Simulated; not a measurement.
# The cost of calculations on C4H3F3N2S

C4H3F3N2S (SMILES FC(F)(F)c1ccn(S)n1) has 13 atoms, and is taken here as neutral and with spin multiplicity 1. A run at the CCSD(T)/def2-SVP level (159 basis functions) finished in 4.3 min, on 2 threads of an Intel Xeon at 2.5 GHz (Skylake/Cascade Lake).

Neighbour distances include: N–S 1.72 Å, C–F 1.34 to 1.35 Å, N–N 1.34 Å, C–N 1.33 to 1.37 Å. Single points, run with an electronic-structure code. Hardware for each run: 2 threads of an Intel Xeon at 2.5 GHz (Skylake/Cascade Lake).
- MP2 (def2-TZVPP, 363 functions; 14 frozen orbitals): 68 s; energy −960.10443 hartree, correlation energy −1.94308 hartree
- CCSD(T) (def2-SVP, 159 functions; 14 frozen orbitals): 4.3 min; energy −958.96321 hartree, correlation energy −1.61126 hartree

No ratio is drawn from the two times, since the runs differ in settings.

Another geometry was used too. Neighbour distances include: N–S 1.71 Å, C–F 1.34 Å, N–N 1.32 Å, C–N 1.33 to 1.35 Å. Single point, computed with an electronic-structure code. Settings: def2-SVP (159 functions); no search from other starts. r²SCAN-D4 took 8.4 s on 2 threads of an Intel Xeon at 2.5 GHz (Skylake/Cascade Lake). Result: energy −960.57678 hartree, HOMO–LUMO gap 4.48 eV.

The CCSD(T)/def2-SVP run was launched with `dft run input.yaml --threads 2 --pin off --max-ram 5220MiB --events-out events.jsonl --progress --plain --runs-dir runs`.

Each time is the wall time of a single run on a host shared with other jobs, which makes it rough. The times of the program are those of a development build of December 2026. Unless noted, its times include a search for a lower state from other starts. Results belong to these settings; their convergence is not shown here.
